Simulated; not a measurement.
# How long does PBE0 take for As4S4?

As4S4 has 8 atoms, and is taken here as neutral and with spin multiplicity 1. A run at the PBE0-D4/def2-TZVPD level (400 basis functions) took 40 s, on 4 threads of an Arm Neoverse V2. Every run below took under a minute.

Neighbour distances: As–As 2.49 to 2.52 Å, As–S 2.21 to 2.74 Å. Single points, run with an electronic-structure code. Settings: def2-TZVPD (400 functions); no search from other starts. Hardware for each run: 4 threads of an Arm Neoverse V2.

| Method | Energy (hartree) | HOMO–LUMO gap (eV) | Wall time | Notes |
| --- | --- | --- | --- | --- |
| PBE-D4 | −10534.55254 | 0.92 | 15 s | started from an earlier run |
| PBE0-D4 | −10534.89431 | 2.46 | 40 s |  |
| r²SCANh-D4 | −10536.33985 | 1.66 | 56 s | started from an earlier run |

No ratio to PBE-D4 is drawn for PBE0-D4 or r²SCANh-D4, because of different settings or a start from an earlier run.

The PBE0-D4 run was launched with `dft run in.yaml --threads 4 --pin off --events-out ev --progress --plain --max-ram 6963MiB`.

Each time is the wall time of a single run on a shared host, where other jobs can slow it. The times of the program are those of a development build of December 2026. The results hold for the settings shown, and need not be converged.
